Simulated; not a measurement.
How long does r²SCAN take for C3H6Te?

C3H6Te (SMILES CCC=[Te]) has 10 atoms, and is taken here as neutral and with spin multiplicity 1. A run at the r²SCAN-D4/def2-SVP level (98 basis functions) needed 1.0 s, on 2 threads of an Intel Xeon Platinum 8375C (Ice Lake). Every run below took under ten seconds.

Neighbour distances: C–Te 1.97 Å, C–C 1.48 to 1.53 Å, C–H 1.08 to 1.10 Å. Single points, computed with an electronic-structure code. Each run used 2 threads of an Intel Xeon Platinum 8375C (Ice Lake).

Method     Basis                    Energy (hartree)  Wall time  Notes
r²SCAN-D4  def2-SVP (98 functions)  −385.84610        1.0 s      no search from other starts; core potential
HF         STO-3G (48 functions)    −6662.78499       0.30 s

No cost ratio is given, since the runs differ in settings.

The r²SCAN-D4/def2-SVP run was launched with:
    dft run input.yaml --threads 2 --pin off --max-ram 4350MiB --events-out events.jsonl --progress --plain --runs-dir runs

Each time is the wall time of a single run on a shared host, where other jobs can slow it. The times of the program are those of a development build of December 2026. Unless noted, its times include a search for a lower state from other starts. The results hold for the settings shown, and need not be converged.
